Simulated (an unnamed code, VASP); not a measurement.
# IrCl4: results and run times by method

The system is a crystal of composition IrCl4.

Cell: 5 atoms, space group Cmmm, edges of 6.335, 6.335 and 3.515 Å, angles of 90°, 90° and 83.2°, 28.02 Å³ per atom. Single points with forces, stress, bands on a path, DOS, Bader charges, populations and fields on a grid, computed with the unnamed code. Settings: plane waves to 420 eV with PAW; a 6×6×10 k mesh; spin-polarised. Hardware for each run: 1 thread of an Intel Xeon 6975P-C (Granite Rapids).

| Method | Gap (eV) | Pressure (GPa) | Largest force (eV/Å) | Net moment (μB) | Wall time | Notes |
| --- | --- | --- | --- | --- | --- | --- |
| PBE | none | 0.0 | 0.002 | 0.54 | 84 s | started from an earlier run |
| PBEsol | none | −2.4 | 0.442 | 0.44 | 99 s |  |

Another cell: 5 atoms, space group Cmmm, edges of 5.770, 5.770 and 3.573 Å, angles of 90°, 90° and 92.8°, 23.76 Å³ per atom. Single point with forces, stress and populations, computed with VASP 6.6.1. Settings: plane waves to 400 eV with PAW (Cl, Ir); a 3×3×5 k mesh; spin-polarised. PBE0 result: gap 1.47 eV, pressure −1.2 GPa, largest force 0.628 eV/Å, net moment 1.00 μB.

The forces show that the atoms are well away from equilibrium.

Each step of the PBE0 run was launched with `mpirun -np 4 vasp_std > vasp.out`.

Each time is the wall time of a single run on a shared host, where other jobs can slow it. The unnamed code was a development build of December 2026, and later builds may differ in speed. With spin, its times can include a search for a lower state. Gaps are read on the k mesh, which can miss the band edges. Results belong to these settings; their convergence is not shown here.
